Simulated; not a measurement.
# CHF2SSi at 2 levels of theory: results, times and hardware

CHF2SSi (SMILES F[SiH]1[C-]=[S+]1.[F-]) has 6 atoms, and is taken here with a charge of −1 and with spin multiplicity 1. A run at the r²SCAN-D4/def2-SVPD level (125 basis functions) took 2.6 s, on 2 threads of an Arm Neoverse V2.

Neighbour distances include: Si–S 2.21 Å, Si–F 1.67 Å, C–S 1.71 Å, Si–C 1.83 Å. No bond of normal length joins CHFSSi and F, which come within 2.11 Å. Single points, run with an electronic-structure code. Each run used 2 threads of an Arm Neoverse V2.

| Method | Basis | Energy (hartree) | HOMO–LUMO gap (eV) | Wall time | Notes |
| --- | --- | --- | --- | --- | --- |
| r²SCAN-D4 | def2-SVPD (125 functions) | −925.53760 | 2.27 | 2.6 s | no search from other starts |
| HF | STO-3G (34 functions) | −912.37297 | – | 0.14 s |  |

No ratio is drawn from the two times, since the runs differ in settings.

The r²SCAN-D4/def2-SVPD run was launched with `dft run input.yaml --threads 2 --pin off --max-ram 4350MiB --events-out events.jsonl --progress --plain --runs-dir runs`.

Each time is the wall time of a single run on a shared host, where other jobs can slow it. The times of the program are those of a development build of December 2026. Unless noted, its times include a search for a lower state from other starts. The results hold for the settings shown, and need not be converged.
